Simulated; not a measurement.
C5H8CuNSi: results and run times by method

C5H8CuNSi has 16 atoms, and is taken here with a charge of +1 and with spin multiplicity 2. A run at the PBE0-D4/def2-TZVP level (316 basis functions) took 39 s, on 4 threads of an Arm Neoverse V1. Every run below took under a minute.

Neighbour distances include: Cu–Si 2.26 Å, Cu–N 1.95 Å, C–N 1.35 Å, C–C 1.40 Å. Single points, computed with an electronic-structure code. Settings: def2-TZVP (316 functions); unrestricted; no search from other starts. Each one ran with 4 threads of an Arm Neoverse V1.

Method   Energy (hartree)  Wall time  Notes
PBE-D4   −2179.25524       13 s       started from an earlier run
PBE0-D4  −2179.29288       39 s

No cost ratio is given, since the runs differ in settings.

The PBE0-D4 run was launched with:
    dft run in.yaml --threads 4 --pin off --events-out ev --progress --plain --max-ram 4787MiB

Times are wall-clock times, each measured once on a host shared with other jobs, which makes it rough. The times of the program are those of a development build of December 2026. The results hold for the settings shown, and need not be converged.
